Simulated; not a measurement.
# PH2O: results and run times by method

PH2O has 4 atoms, and is taken here as neutral and with spin multiplicity 2. A run at the CCSDT(Q)/cc-pVDZ level (42 basis functions) finished in 86 s, on 1 thread of an Intel Xeon at 2.5 GHz. Every run below took under five minutes.

Neighbour distances: P–O 1.50 Å, P–H 1.37 to 1.40 Å. The geometry need not be a minimum. Single points, computed with an electronic-structure code. Hardware for each run: 1 thread of an Intel Xeon at 2.5 GHz.

| Method | Basis | Energy (hartree) | Correlation energy (hartree) | Dipole (D) | Wall time | Notes |
| --- | --- | --- | --- | --- | --- | --- |
| BLYP | cc-pVDZ (42 functions) | −417.68754 | – | – | 1.9 s | unrestricted |
| PBE | cc-pVDZ (42 functions) | −417.46544 | – | – | 1.8 s | unrestricted |
| r²SCAN | cc-pVDZ (42 functions) | −417.64265 | – | 3.11 | 3.8 s | unrestricted; also forces |
| HF | cc-pVDZ (42 functions) | −416.69013 | – | – | 4.5 s | unrestricted |
| B3LYP | cc-pVDZ (42 functions) | −417.72012 | – | – | 2.4 s | unrestricted |
| PBE0 | cc-pVDZ (42 functions) | −417.49168 | – | 3.19 | 3.0 s | unrestricted; also forces |
| ωB97M-V | cc-pVDZ (42 functions) | −417.64872 | – | 3.19 | 9.0 s | unrestricted; also forces |
| PBE-QIDH | cc-pVDZ (42 functions) | −417.36266 | – | – | 3.2 s | 6 frozen orbitals; unrestricted |
| MP2 | cc-pVDZ (42 functions) | −417.00738 | −0.32435 | – | 2.4 s | no frozen orbitals; restricted open-shell |
| RPA@PBE | cc-pVDZ (42 functions) | −417.16118 | −0.49476 | – | 4.1 s | 6 frozen orbitals; unrestricted |
| CCSD(T) | cc-pVDZ (42 functions) | −417.03313 | −0.34300 | – | 7.0 s | no frozen orbitals; unrestricted; no search from other starts |
| CCSDT(Q) | cc-pVDZ (42 functions) | −417.02543 | −0.33529 | – | 86 s | 6 frozen orbitals; unrestricted |
| full CI | STO-3G (16 functions) | −411.87101 | – | – | 1.6 s | 6 frozen orbitals; restricted open-shell |

No ratio to PBE/cc-pVDZ is drawn for the higher levels, because of different settings or searches for a lower state. A busy host probably lengthened the runs of HF/cc-pVDZ and MP2/cc-pVDZ.

The CCSDT(Q)/cc-pVDZ run was launched with `dft run in.yaml --threads 1 --pin off --events-out ev --progress --plain --max-ram 2393MiB`.

Each time is the wall time of a single run on a shared host, where other jobs can slow it. The times of the program are those of a development build of December 2026. Unless noted, its times include a search for a lower state from other starts. The results hold for the settings shown, and need not be converged.
